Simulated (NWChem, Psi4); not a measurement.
# GeHF: results and run times by method

GeHF has 3 atoms, and is taken here with a charge of −1 and with spin multiplicity 2. A run at the MP2/6-311G* level (65 basis functions) needed 21 s in NWChem, on 1 thread of an Intel Xeon at 2.6 GHz (Ice Lake).

Neighbour distances: Ge–F 1.76 Å, Ge–H 1.61 Å. Single point with forces, run with NWChem 7.3.0. Settings: 6-311G* (65 functions); unrestricted. MP2 (10 frozen orbitals) took 21 s on 1 thread of an Intel Xeon at 2.6 GHz (Ice Lake). Result: energy −2175.81066 hartree, correlation energy −0.43154 hartree.

The geometry is the same as above. Single point, computed with Psi4 1.11. Settings: def2-TZVPP (93 functions); unrestricted; density fitting. HF result: energy −2175.44761 hartree.

The MP2/6-311G* run was launched with `nwchem fgeh.nw > fgeh.out`.

Times are wall-clock times, each measured once on a host shared with other jobs, which makes it rough. The results hold for the settings shown, and need not be converged.
